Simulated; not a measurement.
# Timings for KSiH4: PBE, CCSD(T) and more

KSiH4 has 6 atoms, and is taken here with a charge of +1 and with spin multiplicity 1. A run at the CCSD(T)/def2-TZVPPD level (152 basis functions) finished in 9.5 s, on 2 threads of an Arm Neoverse V1. Every run below took under ten seconds.

Neighbour distances: K–H 2.88 Å, Si–H 1.48 to 1.51 Å. Single points, computed with an electronic-structure code. Each one ran with 2 threads of an Arm Neoverse V1.

| Method | Basis | Energy (hartree) | Correlation energy (hartree) | HOMO–LUMO gap (eV) | Wall time | Notes |
| --- | --- | --- | --- | --- | --- | --- |
| PBE-D4 | def2-TZVPPD (152 functions) | −891.26124 | – | – | 1.6 s |  |
| revPBE-D4 | def2-TZVPPD (152 functions) | −891.48962 | – | – | 1.7 s |  |
| B97M-V | def2-TZVPPD (152 functions) | −891.41602 | – | – | 7.0 s |  |
| r²SCAN-D4 | def2-TZVPPD (152 functions) | −891.57667 | – | – | 3.2 s |  |
| B3LYP-D4 | def2-TZVPPD (152 functions) | −891.69123 | – | – | 2.5 s |  |
| PBE0-D4 | def2-TZVPPD (152 functions) | −891.34566 | – | 7.96 | 2.0 s |  |
| ωB97M-V | def2-TZVPPD (152 functions) | −891.57825 | – | – | 8.0 s |  |
| B2PLYP | def2-TZVPPD (152 functions) | −891.36829 | – | – | 3.3 s | 10 frozen orbitals |
| MP2 | def2-QZVPPD (278 functions) | −890.64405 | −0.35274 | – | 5.5 s | 10 frozen orbitals |
| CCSD(T) | def2-TZVPPD (152 functions) | −890.61379 | −0.34306 | – | 9.5 s | 10 frozen orbitals |

With matching settings and hardware, ωB97M-V/def2-TZVPPD took about 5.2 times as long as PBE-D4/def2-TZVPPD, B2PLYP/def2-TZVPPD about 2.1 times and CCSD(T)/def2-TZVPPD about 6.1 times. No ratio to PBE-D4/def2-TZVPPD is drawn for MP2/def2-QZVPPD, since the runs differ in settings.

The CCSD(T)/def2-TZVPPD run was launched with `dft run in.yaml --threads 2 --pin off --events-out ev --progress --plain --max-ram 5222MiB`.

Each time is the wall time of a single run on a host shared with other jobs, which makes it rough. The program was a development build of December 2026, and later builds may differ in speed. Unless noted, its times include a search for a lower state from other starts. Results belong to these settings; their convergence is not shown here.
